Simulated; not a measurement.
# How long does r²SCAN take for Tl2GeF4?

The system is a crystal of composition Tl2GeF4. A relaxation of cell and atoms at the r²SCAN+rVV10 level (7 atoms, 4×4×8 k mesh) took 78 s, on 4 threads of an AMD EPYC 7R43 (Zen 3). Every run below took under five minutes.

Starting cell: 7 atoms, space group P-42m, edges of 6.827, 6.827 and 3.369 Å, angles of 90°, 22.43 Å³ per atom. Relaxation of cell and atoms, computed with an electronic-structure code. Further output: fields on a grid. Settings: plane waves to 500 eV with PAW; a 4×4×8 k mesh; no spin polarisation. r²SCAN+rVV10 took 78 s on 4 threads of an AMD EPYC 7R43 (Zen 3). Result: relaxed volume 21.10 Å³/atom, gap 2.15 eV.

Starting cell: 7 atoms, space group P-42m, edges of 4.950, 4.950 and 5.014 Å, angles of 90°, 17.55 Å³ per atom. Relaxation of cell and atoms, run with an electronic-structure code. Settings: plane waves to 420 eV with PAW; a 4×4×4 k mesh; no spin polarisation. PBEsol took 82 s on 4 threads of an AMD EPYC 7R43 (Zen 3). Result: relaxed volume 22.43 Å³/atom, gap 1.66 eV.

The r²SCAN+rVV10 run was launched with `dft run input.yaml --threads 4 --pin off --max-ram 4608MiB --backend cpu --events-out ev --progress --plain --runs-dir out`.

Each time is the wall time of a single run on a host shared with other jobs, which makes it rough. The times of the program are those of a development build of December 2026. Gaps are read on the k mesh, which can miss the band edges. The results hold for the settings shown, and need not be converged.
